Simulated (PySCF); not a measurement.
# The cost of calculations on GaSiH4SOF

GaSiH4SOF (SMILES [F][Ga]([SH])[O][SiH3]) has 9 atoms, and is taken here as neutral and with spin multiplicity 1. A run at the CCSD(T)/cc-pVDZ level (111 basis functions) needed 84 s in PySCF, on 1 thread of an Intel Xeon at 2.7 GHz. Every run below took under five minutes.

Neighbour distances include: Ga–S 2.20 Å, Ga–F 1.77 Å, Ga–O 1.73 Å, Si–O 1.65 Å. Single points, computed with PySCF 2.14.0. Each run used 1 thread of an Intel Xeon at 2.7 GHz.

| Method | Basis | Energy (hartree) | Correlation energy (hartree) | HOMO–LUMO gap (eV) | Dipole (D) | Wall time | Notes |
| --- | --- | --- | --- | --- | --- | --- | --- |
| r²SCAN | STO-3G (50 functions) | −2757.20406 | – | 1.12 | 0.96 | 37 s | also forces |
| HF | def2-SVP (116 functions) | −2785.89368 | – | 13.13 | 0.61 | 18 s | also forces |
| B3LYP | 6-31G* (111 functions) | −2789.91400 | – | 6.11 | 0.45 | 80 s | Cartesian functions; also forces |
| PBE0 | def2-SVP (116 functions) | −2788.85479 | – | 6.84 | 0.53 | 62 s | also forces |
| CCSD(T) | cc-pVDZ (111 functions) | −2787.21008 | −0.74245 | – | – | 84 s | 21 frozen orbitals |

On like hardware and at like settings, PBE0/def2-SVP took about 3.4 times as long as HF/def2-SVP. No ratio to HF/def2-SVP is drawn for B3LYP/6-31G* or CCSD(T)/cc-pVDZ, since the runs differ in settings.

The CCSD(T)/cc-pVDZ run was launched with `OMP_NUM_THREADS=1 python input.py`.

Each time is the wall time of a single run on a shared host, where other jobs can slow it. The results hold for the settings shown, and need not be converged.
